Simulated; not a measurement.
The cost of calculations on TiV2CrO10

The system is a crystal of composition TiV2CrO10. A run at the r²SCAN level (14 atoms, 3×3×5 k mesh) took 75 s, on 1 thread of an Intel Xeon Platinum 8259CL (Cascade Lake). Every run below took under five minutes.

Cell: 14 atoms, space group P-4m2, edges of 6.649, 6.649 and 4.456 Å, angles of 90°, 14.07 Å³ per atom. Single points with forces, stress, populations and field gradients, run with an electronic-structure code. Settings: a 3×3×5 k mesh; no spin polarisation. Each run used 1 thread of an Intel Xeon Platinum 8259CL (Cascade Lake).

Method  Basis        Gap (eV)  Pressure (GPa)  Largest force (eV/Å)  Wall time  Notes
PBE     PAW, 420 eV  1.28      −3.4            1.350                 36 s       also fields on a grid
r²SCAN  PAW, 500 eV  1.46      −7.9            1.926                 75 s

No cost ratio is given, since the runs differ in settings. The forces show that the atoms are well away from equilibrium.

The r²SCAN run was launched with:
    dft run input.yaml --threads 1 --pin off --max-ram 2560MiB --backend cpu --events-out ev --progress --plain --runs-dir out

Times are wall-clock times, each measured once on a host shared with other jobs, which makes it rough. The program was a development build of December 2026, and later builds may differ in speed. Gaps are read on the k mesh, which can miss the band edges. The results hold for the settings shown, and need not be converged.
